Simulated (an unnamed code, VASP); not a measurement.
# Timings for W8Si6C6: r²SCAN

The system is an interface cell of composition W8Si6C6. A relaxation of the atoms at the r²SCAN+rVV10 level (20 atoms, 14×10×1 k mesh) needed 11 min in the unnamed code, on 4 threads of an Intel Xeon Platinum 8375C (Ice Lake).

Starting cell: 20 atoms, edges of 3.078, 4.353 and 29.026 Å, angles of 90°. Relaxation of the atoms, computed with the unnamed code. Further output: fields on a grid. Settings: plane waves to 500 eV with PAW (an earlier set); a 14×10×1 k mesh; no spin polarisation. r²SCAN+rVV10 took 11 min on 4 threads of an Intel Xeon Platinum 8375C (Ice Lake). Result: no gap.

Another structure of this composition: 20 atoms, edges of 3.075, 4.349 and 29.015 Å, angles of 90°. Single point with forces and stress, run with VASP 6.6.1. Settings: plane waves to 520 eV with PAW (C, Si, W_sv); a 12×8×1 k mesh; no spin polarisation; PBE-D3(BJ). Result: no gap, largest force 0.031 eV/Å.

The r²SCAN+rVV10 run was launched with `dft run input.yaml --threads 4 --pin off --max-ram 10240MiB --backend cpu --events-out ev --progress --plain --runs-dir out`.

Each time is the wall time of a single run on a shared host, where other jobs can slow it. The unnamed code was a development build of December 2026, and later builds may differ in speed. The results hold for the settings shown, and need not be converged.
